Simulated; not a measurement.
# How long does CCSD(T) take for CH5OSn?

CH5OSn has 8 atoms, and is taken here with a charge of +1 and with spin multiplicity 1. A run at the CCSD(T)/def2-TZVPP level (182 basis functions) finished in 86 s, on 2 threads of an Arm Neoverse V1.

Neighbour distances: C–O 1.21 Å, Sn–H 1.76 to 2.07 Å, C–H 1.10 Å. No bond of normal length joins CH2O, SnH2 and H, which come within 0.84 Å. Single points, run with an electronic-structure code. Settings: def2-TZVPP (182 functions); core potential. Each one ran with 2 threads of an Arm Neoverse V1.

| Method | Energy (hartree) | Correlation energy (hartree) | HOMO–LUMO gap (eV) | Wall time | Notes |
| --- | --- | --- | --- | --- | --- |
| PBE-D4 | −330.20873 | – | – | 2.2 s |  |
| r²SCAN-D4 | −330.35355 | – | – | 4.7 s |  |
| B3LYP-D4 | −330.43350 | – | – | 3.1 s |  |
| PBE0-D4 | −330.21341 | – | 4.17 | 2.9 s |  |
| ωB97M-V | −330.23488 | – | – | 10 s |  |
| CCSD(T) | −329.47753 | −0.75992 | – | 86 s | 6 frozen orbitals |

On like hardware and at like settings, r²SCAN-D4 took about 2.1 times as long as PBE-D4, ωB97M-V about 4.5 times and CCSD(T) about 39 times.

The CCSD(T) run was launched with `dft run in.yaml --threads 2 --pin off --events-out ev --progress --plain --max-ram 4352MiB`.

Each time is the wall time of a single run on a shared host, where other jobs can slow it. The times of the program are those of a development build of December 2026. Unless noted, its times include a search for a lower state from other starts. The results hold for the settings shown, and need not be converged.
